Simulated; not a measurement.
VF3 at 10 levels of theory: results, times and hardware

VF3 has 4 atoms, and is taken here as neutral and with spin multiplicity 1. A run at the CCSD(T)/def2-TZVPP level (157 basis functions) needed 17 s, on 4 threads of an Intel Xeon Platinum 8488C (Sapphire Rapids), building on an earlier run. Every run below took under a minute.

Neighbour distances: V–F 1.72 Å. Single points, computed with an electronic-structure code. Settings: no search from other starts. Each one ran with 4 threads of an Intel Xeon Platinum 8488C (Sapphire Rapids).

Method      Basis                       Energy (hartree)  Correlation energy (hartree)  HOMO–LUMO gap (eV)  Wall time  Notes
PBE-D4      def2-TZVP (138 functions)   −1243.31694       –                             0.39                0.50 s     started from an earlier run
r²SCAN-D4   def2-TZVP (138 functions)   −1243.66016       –                             1.04                1.0 s      started from an earlier run
HF          STO-3G (33 functions)       −1227.40630       –                             15.09               0.10 s
HSE06-D4    def2-TZVP (138 functions)   −1243.28104       –                             3.25                0.95 s     started from an earlier run
PBE0-D4     def2-TZVP (138 functions)   −1243.30100       –                             4.06                1.1 s      started from an earlier run
r²SCAN0-D4  def2-TZVP (138 functions)   −1243.56634       –                             4.55                1.4 s      started from an earlier run
B2PLYP      def2-TZVP (138 functions)   −1243.45897       –                             –                   1.4 s      8 frozen orbitals; started from an earlier run
MP2         def2-TZVP (138 functions)   −1242.58027       −1.13132                      –                   1.1 s      8 frozen orbitals; started from an earlier run
RPA@PBE     def2-TZVP (138 functions)   −1243.07588       −1.77545                      –                   4.2 s      8 frozen orbitals; started from an earlier run
CCSD(T)     def2-TZVPP (157 functions)  −1242.71260       −1.25566                      –                   17 s       8 frozen orbitals; started from an earlier run

No ratio to PBE-D4/def2-TZVP is drawn for the higher levels, because of different settings or a start from an earlier run.

The CCSD(T)/def2-TZVPP run was launched with:
    dft run in.yaml --threads 4 --pin off --events-out ev --progress --plain --max-ram 3916MiB

Times are wall-clock times, each measured once on a shared host, where other jobs can slow it. The times of the program are those of a development build of December 2026. Results belong to these settings; their convergence is not shown here.
